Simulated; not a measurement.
# Timings for C2H3FNSi: LDA, CCSD(T) and more

C2H3FNSi (SMILES C[Si](F)C#N) has 8 atoms, and is taken here as neutral and with spin multiplicity 2. A run at the CCSD(T)/def2-TZVPP level (208 basis functions) needed 2.0 min, on 4 threads of an Intel Xeon at 2.8 GHz. Every run below took under five minutes.

Neighbour distances: Si–F 1.60 Å, Si–C 1.85 Å, C–N 1.15 Å, C–H 1.09 Å. Single points, computed with an electronic-structure code. Settings: unrestricted. Hardware for each run: 4 threads of an Intel Xeon at 2.8 GHz.

| Method | Basis | Energy (hartree) | Correlation energy (hartree) | Dipole (D) | Wall time | Notes |
| --- | --- | --- | --- | --- | --- | --- |
| LDA | def2-TZVPP (208 functions) | −519.26390 | – | – | 1.1 s |  |
| revPBE-D4 | def2-TZVPP (208 functions) | −522.11714 | – | – | 1.8 s |  |
| B97M-V | def2-TZVPP (208 functions) | −522.11227 | – | – | 6.5 s |  |
| r²SCAN-D4 | def2-TZVPP (208 functions) | −522.09061 | – | 3.86 | 3.9 s | also forces |
| BHLYP-D4 | def2-TZVPP (208 functions) | −522.12404 | – | – | 3.4 s |  |
| HSE06-D4 | def2-TZVPP (208 functions) | −521.83889 | – | – | 3.1 s |  |
| PBE0-D4 | def2-TZVPP (208 functions) | −521.85681 | – | – | 2.8 s |  |
| B2PLYP | def2-TZVPP (208 functions) | −521.95423 | – | – | 4.2 s | 9 frozen orbitals |
| MP2 | def2-QZVPP (388 functions) | −521.38599 | −0.91258 | – | 23 s | 9 frozen orbitals |
| RPA@PBE | def2-TZVPP (208 functions) | −521.74550 | −1.35117 | – | 4.6 s | 9 frozen orbitals |
| CCSD(T) | def2-TZVPP (208 functions) | −521.36130 | −0.90739 | – | 2.0 min | 9 frozen orbitals |

No ratio to LDA/def2-TZVPP is drawn for the higher levels, because of different settings or searches for a lower state.

The CCSD(T)/def2-TZVPP run was launched with `dft run in.yaml --threads 4 --pin off --events-out ev --progress --plain --max-ram 10444MiB`.

Each time is the wall time of a single run on a host shared with other jobs, which makes it rough. The program was a development build of December 2026, and later builds may differ in speed. Unless noted, its times include a search for a lower state from other starts. Results belong to these settings; their convergence is not shown here.
